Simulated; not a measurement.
# CHLiNaSe: results and run times by method

CHLiNaSe has 5 atoms, and is taken here with a charge of −1 and with spin multiplicity 1. A run at the r²SCAN-D4/def2-SVPD level (99 basis functions) took 5.4 s, on 1 thread of an Arm Neoverse V1.

Neighbour distances include: Na–Se 2.99 Å, C–Se 1.87 Å, Li–Se 2.57 Å, Na–C 2.37 Å. Single points, computed with an electronic-structure code. Each run used 1 thread of an Arm Neoverse V1.

| Method | Basis | Energy (hartree) | Wall time | Notes |
| --- | --- | --- | --- | --- |
| r²SCAN-D4 | def2-SVPD (99 functions) | −2609.55418 | 5.4 s | no search from other starts |
| HF | STO-3G (38 functions) | −2578.51403 | 0.28 s |  |

No cost ratio is given, since the runs differ in settings.

The r²SCAN-D4/def2-SVPD run was launched with `dft run input.yaml --threads 1 --pin off --max-ram 2610MiB --events-out events.jsonl --progress --plain --runs-dir runs`.

Each time is the wall time of a single run on a shared host, where other jobs can slow it. The program was a development build of December 2026, and later builds may differ in speed. Unless noted, its times include a search for a lower state from other starts. The results hold for the settings shown, and need not be converged.
